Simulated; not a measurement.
# The cost of calculations on Ca2Te2

Ca2Te2 has 4 atoms, and is taken here as neutral and with spin multiplicity 1. A run at the CCSD(T)/def2-TZVPP level (172 basis functions) finished in 88 s, on 4 threads of an Arm Neoverse V2, building on an earlier run. Every run below took under five minutes.

Neighbour distances: Ca–Te 2.89 Å, Ca–Ca 3.46 Å. Single points, run with an electronic-structure code. Settings: no search from other starts; core potential. Hardware for each run: 4 threads of an Arm Neoverse V2.

| Method | Basis | Energy (hartree) | Correlation energy (hartree) | HOMO–LUMO gap (eV) | Wall time | Notes |
| --- | --- | --- | --- | --- | --- | --- |
| PBE-D4 | def2-TZVP (172 functions) | −1890.97471 | – | 1.96 | 2.1 s | started from an earlier run |
| r²SCAN-D4 | def2-TZVP (172 functions) | −1891.57057 | – | 2.53 | 5.5 s | started from an earlier run; also forces |
| BHLYP-D4 | def2-TZVP (172 functions) | −1891.34085 | – | 4.27 | 4.7 s | started from an earlier run |
| HSE06-D4 | def2-TZVP (172 functions) | −1891.08327 | – | 2.57 | 3.6 s | started from an earlier run |
| PBE0-D4 | def2-TZVP (172 functions) | −1891.10276 | – | 3.27 | 4.3 s | started from an earlier run |
| B2GP-PLYP | def2-mTZVP (128 functions) | −1890.28597 | – | – | 9.0 s | 18 frozen orbitals; also forces |
| MP2 | def2-TZVP (172 functions) | −1889.05421 | −1.31869 | – | 2.8 s | 18 frozen orbitals; started from an earlier run |
| RPA@PBE | def2-TZVP (172 functions) | −1889.44542 | −1.77459 | – | 5.5 s | 18 frozen orbitals; started from an earlier run |
| CCSD(T) | def2-TZVPP (172 functions) | −1889.06288 | −1.32736 | – | 88 s | 18 frozen orbitals; started from an earlier run |

No ratio to PBE-D4/def2-TZVP is drawn for the higher levels, because of different settings or a start from an earlier run.

The CCSD(T)/def2-TZVPP run was launched with `dft run in.yaml --threads 4 --pin off --events-out ev --progress --plain --max-ram 4787MiB`.

Times are wall-clock times, each measured once on a shared host, where other jobs can slow it. The program was a development build of December 2026, and later builds may differ in speed. The results hold for the settings shown, and need not be converged.
